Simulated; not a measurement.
The cost of calculations on SiPH2F2

SiPH2F2 (SMILES F[Si][PH2]F) has 6 atoms, and is taken here as neutral and with spin multiplicity 2. A run at the r²SCAN-D4/def2-SVP level (74 basis functions) finished in 8.4 s, on 1 thread of an AMD EPYC (Zen 3). Every run below took under ten seconds.

Neighbour distances: Si–P 2.34 Å, P–F 1.62 Å, Si–F 1.65 Å, P–H 1.42 Å. Single points, run with an electronic-structure code. Settings: unrestricted. Each run used 1 thread of an AMD EPYC (Zen 3).

Method     Basis                    Energy (hartree)  Wall time  Notes
r²SCAN-D4  def2-SVP (74 functions)  −831.20536        8.4 s      no search from other starts
HF         STO-3G (30 functions)    −819.63501        0.77 s

No ratio is drawn from the two times, since the runs differ in settings.

The r²SCAN-D4/def2-SVP run was launched with:
    dft run input.yaml --threads 1 --pin off --max-ram 2610MiB --events-out events.jsonl --progress --plain --runs-dir runs

Each time is the wall time of a single run on a host shared with other jobs, which makes it rough. The program was a development build of December 2026, and later builds may differ in speed. Unless noted, its times include a search for a lower state from other starts. Results belong to these settings; their convergence is not shown here.
